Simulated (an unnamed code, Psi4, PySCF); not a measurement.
# What PBE and CCSDT(Q) cost for O2

O2 has 2 atoms, and is taken here with a charge of −1 and with spin multiplicity 2. A run at the CCSDT(Q)/aug-cc-pVTZ level (92 basis functions) took 41 s in the unnamed code, on one NVIDIA H100 GPU and 2 threads of an AMD EPYC 7R13 (Zen 3).

Neighbour distances: O–O 1.20 Å. Single points, computed with the unnamed code. Settings: aug-cc-pVTZ (92 functions); unrestricted.

| Method | Energy (hartree) | Correlation energy (hartree) | Wall time | Hardware | Notes |
| --- | --- | --- | --- | --- | --- |
| PBE | −150.23704 | – | 6.0 s | 1 × NVIDIA H100 + 2 threads, AMD EPYC 7R13 (Zen 3) |  |
| r²SCAN | −150.30706 | – | 4.9 s | 1 × NVIDIA H100 + 2 threads, AMD EPYC 7R13 (Zen 3) |  |
| HF | −149.63866 | – | 1.4 s | 1 thread, AMD EPYC 7R13 (Zen 3) |  |
| B3LYP | −150.38444 | – | 5.5 s | 1 × NVIDIA H100 + 2 threads, AMD EPYC 7R13 (Zen 3) |  |
| PBE0 | −150.22316 | – | 3.7 s | 1 × NVIDIA H100 + 2 threads, AMD EPYC 7R13 (Zen 3) |  |
| ωB97M-V | −150.34143 | – | 3.2 s | 1 × NVIDIA H100 + 2 threads, AMD EPYC 7R13 (Zen 3) |  |
| B2PLYP | −150.28924 | – | 7.0 s | 1 × NVIDIA H100 + 2 threads, AMD EPYC 7R13 (Zen 3) | 2 frozen orbitals |
| RPA@PBE | −150.33358 | −0.72331 | 6.5 s | 1 × NVIDIA H100 + 2 threads, AMD EPYC 7R13 (Zen 3) | 2 frozen orbitals |
| CCSD(T) | −150.13146 | −0.49280 | 13 s | 1 × NVIDIA H100 + 2 threads, AMD EPYC 7R13 (Zen 3) | 2 frozen orbitals |
| CCSDT(Q) | −150.13293 | −0.49426 | 41 s | 1 × NVIDIA H100 + 2 threads, AMD EPYC 7R13 (Zen 3) | 2 frozen orbitals |

No ratio to PBE is drawn for the higher levels, because of searches for a lower state. The highest filled level lies above zero in at least one run, where the extra charge is then held only by the finite basis. CCSDT(Q) lies 1.47 millihartree below CCSD(T). A busy host probably lengthened several of these runs.

Another geometry was used too. Neighbour distances: O–O 1.19 Å. Single points, run with Psi4 1.11. Settings: aug-cc-pVTZ (92 functions); unrestricted. Hardware for each run: 1 thread of an Intel Xeon at 2.5 GHz (Skylake/Cascade Lake).

| Method | Energy (hartree) | Correlation energy (hartree) | Notes |
| --- | --- | --- | --- |
| PBE | −150.23404 | – | also forces |
| r²SCAN | −150.30412 | – |  |
| HF | −149.63634 | – |  |
| PBE0 | −150.22047 | – | also forces |
| DSD-PBEP86 | −150.16168 | – | 2 frozen orbitals; density fitting for correlation |
| MP2 | −150.10627 | −0.46993 | 2 frozen orbitals |
| MP3 | −150.10328 | −0.46693 | 2 frozen orbitals |
| CCSD(T) | −150.12836 | −0.49202 | 2 frozen orbitals |

The highest filled level lies above zero in at least one run, where the extra charge is then held only by the finite basis. MP2 gives 96 % of the correlation energy of CCSD(T).

The geometry is the same as just above. Single points, run with the unnamed code. Settings: unrestricted. Each run used 1 thread of an Arm Neoverse V1.

| Method | Basis | Energy (hartree) | Wall time | Notes |
| --- | --- | --- | --- | --- |
| PBE | aug-cc-pVTZ (92 functions) | −150.23404 | 13 s |  |
| full CI | STO-3G (10 functions) | −147.41262 | 0.06 s | 2 frozen orbitals |

No cost ratio is given, since the runs differ in settings. The highest filled level lies above zero in at least one run, where the extra charge is then held only by the finite basis.

Another geometry was used too. Neighbour distances: O–O 1.34 Å. Single points, run with PySCF 2.14.0. Settings: def2-TZVPPD (80 functions); unrestricted. Hardware for each run: 1 thread of an Arm Neoverse V1.

| Method | Energy (hartree) | Correlation energy (hartree) | Notes |
| --- | --- | --- | --- |
| PBE | −150.26490 | – |  |
| r²SCAN | −150.33222 | – |  |
| B3LYP | −150.40983 | – |  |
| B2PLYP | −150.31340 | – | 2 frozen orbitals |
| CCSD(T) | −150.14854 | −0.49657 | 2 frozen orbitals |

The highest filled level lies above zero in at least one run, where the extra charge is then held only by the finite basis.

The CCSDT(Q)/aug-cc-pVTZ run was launched with `dft run in.yaml --threads 2 --pin off --events-out ev --progress --plain --max-ram 24576MiB --backend cuda --devices 0, --max-vram 18GiB`.

Times are wall-clock times, each measured once on a shared host, where other jobs can slow it. Other jobs may have used the GPU too. The unnamed code was a development build of December 2026, and later builds may differ in speed. Unless noted, its times include a search for a lower state from other starts. Results belong to these settings; their convergence is not shown here.
